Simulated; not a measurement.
# The cost of calculations on SiH4O3

SiH4O3 has 8 atoms, and is taken here as neutral and with spin multiplicity 1. A run at the CCSD(T)/def2-TZVPP level (191 basis functions) needed 48 s, on 2 threads of an Intel Xeon Platinum 8259CL (Cascade Lake).

Neighbour distances: Si–O 1.51 to 1.62 Å, O–H 0.96 Å, H–H 0.75 Å. No bond of normal length joins SiH2O3 and H2, which come within 2.46 Å. Single points, run with an electronic-structure code. Each run used 2 threads of an Intel Xeon Platinum 8259CL (Cascade Lake).

| Method | Basis | Energy (hartree) | Correlation energy (hartree) | HOMO–LUMO gap (eV) | Wall time | Notes |
| --- | --- | --- | --- | --- | --- | --- |
| BLYP-D4 | def2-TZVPP (191 functions) | −517.75472 | – | – | 2.2 s |  |
| PBE-D4 | def2-TZVPP (191 functions) | −517.39110 | – | – | 1.9 s |  |
| B97M-V | def2-TZVPP (191 functions) | −517.63096 | – | – | 6.5 s |  |
| r²SCAN-D4 | def2-TZVPP (191 functions) | −517.64348 | – | – | 3.1 s |  |
| B3LYP-D4 | def2-TZVPP (191 functions) | −517.80865 | – | – | 2.9 s |  |
| PBE0-D4 | def2-TZVPP (191 functions) | −517.41111 | – | 7.62 | 3.0 s |  |
| ωB97M-V | def2-TZVPP (191 functions) | −517.68903 | – | – | 7.5 s |  |
| B2PLYP | def2-TZVPP (191 functions) | −517.51782 | – | – | 4.9 s | 8 frozen orbitals |
| MP2 | def2-QZVPP (361 functions) | −517.00205 | −0.92825 | – | 16 s | 8 frozen orbitals |
| RPA@PBE | def2-TZVPP (191 functions) | −517.32147 | −1.32572 | – | 4.6 s | 8 frozen orbitals |
| CCSD(T) | def2-TZVPP (191 functions) | −516.95238 | −0.89982 | – | 48 s | 8 frozen orbitals |

With matching settings and hardware, B2PLYP/def2-TZVPP took about 2.6 times as long as PBE-D4/def2-TZVPP, RPA@PBE/def2-TZVPP about 2.4 times and CCSD(T)/def2-TZVPP about 25 times. No ratio to PBE-D4/def2-TZVPP is drawn for MP2/def2-QZVPP, since the runs differ in settings.

The CCSD(T)/def2-TZVPP run was launched with `dft run in.yaml --threads 2 --pin off --events-out ev --progress --plain --max-ram 4352MiB`.

Times are wall-clock times, each measured once on a host shared with other jobs, which makes it rough. The program was a development build of December 2026, and later builds may differ in speed. Unless noted, its times include a search for a lower state from other starts. Results belong to these settings; their convergence is not shown here.
